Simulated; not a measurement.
# Timings for CH3BOSn: HF and r²SCAN

CH3BOSn has 7 atoms, and is taken here as neutral and with spin multiplicity 1. A run at the r²SCAN-D4/def2-SVP level (83 basis functions) finished in 1.3 s, on 2 threads of an Arm Neoverse V1. Every run below took under ten seconds.

Neighbour distances include: Sn–C 2.17 Å, B–O 1.30 Å, B–C 1.40 Å, Sn–H 1.82 Å. Single points, computed with an electronic-structure code. Each run used 2 threads of an Arm Neoverse V1.
- r²SCAN-D4 (def2-SVP, 83 functions; no search from other starts; core potential): 1.3 s; energy −354.15712 hartree
- HF (STO-3G, 45 functions): 0.34 s; energy −6100.58131 hartree

No cost ratio is given, since the runs differ in settings.

The r²SCAN-D4/def2-SVP run was launched with `dft run input.yaml --threads 2 --pin off --max-ram 4350MiB --events-out events.jsonl --progress --plain --runs-dir runs`.

Times are wall-clock times, each measured once on a host shared with other jobs, which makes it rough. The program was a development build of December 2026, and later builds may differ in speed. Unless noted, its times include a search for a lower state from other starts. Results belong to these settings; their convergence is not shown here.
